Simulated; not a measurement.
# How long does HSE06 take for LiMg32O32?

The system is a supercell of composition LiMg32O32. A run at the HSE06 level (65 atoms, 1×1×1 shifted k mesh) needed 18 s, on one NVIDIA GB200 GPU and 8 threads of an Arm Neoverse V2. Every run below took under a minute.

Cell: 65 atoms, edges of 8.429 Å, angles of 90°, 9.21 Å³ per atom. Single point with forces, populations and analysis of states, run with an electronic-structure code. Settings: plane waves to 420 eV with PAW; a 1×1×1 shifted k mesh; spin-polarised; symmetry off. HSE06 took 18 s on one NVIDIA GB200 GPU and 8 threads of an Arm Neoverse V2. Result: gap 0.40 eV, largest force 0.041 eV/Å, net moment 1.00 μB.

At one k point in this cell, the results of HSE06 may be off.

Starting cell: 65 atoms, edges of 8.429 Å, angles of 90°, 9.21 Å³ per atom. Its atoms' positions may differ from those above. Relaxation of the atoms, run with an electronic-structure code. Further output: populations. Settings: plane waves to 420 eV with PAW; a 1×1×1 shifted k mesh; spin-polarised; symmetry off. PBEsol took 4.6 s on one NVIDIA GB200 GPU and 8 threads of an Arm Neoverse V2. Result: gap 0.05 eV, net moment 0.86 μB.

The HSE06 run was launched with `dft run in.yaml --threads 8 --pin off --max-ram 118750MiB --runs-dir r --events-out ev --progress --plain --backend cuda --devices 0, --max-vram 170GiB`.

Each time is the wall time of a single run on a host shared with other jobs, which makes it rough. Other jobs may have used the GPU too. The program was a development build of December 2026, and later builds may differ in speed. With spin, its times can include a search for a lower state. Gaps lie between the cell's highest filled and lowest empty level on the k mesh. The 1×1×1 mesh is coarse, and a denser one would cost more. The results hold for the settings shown, and need not be converged.
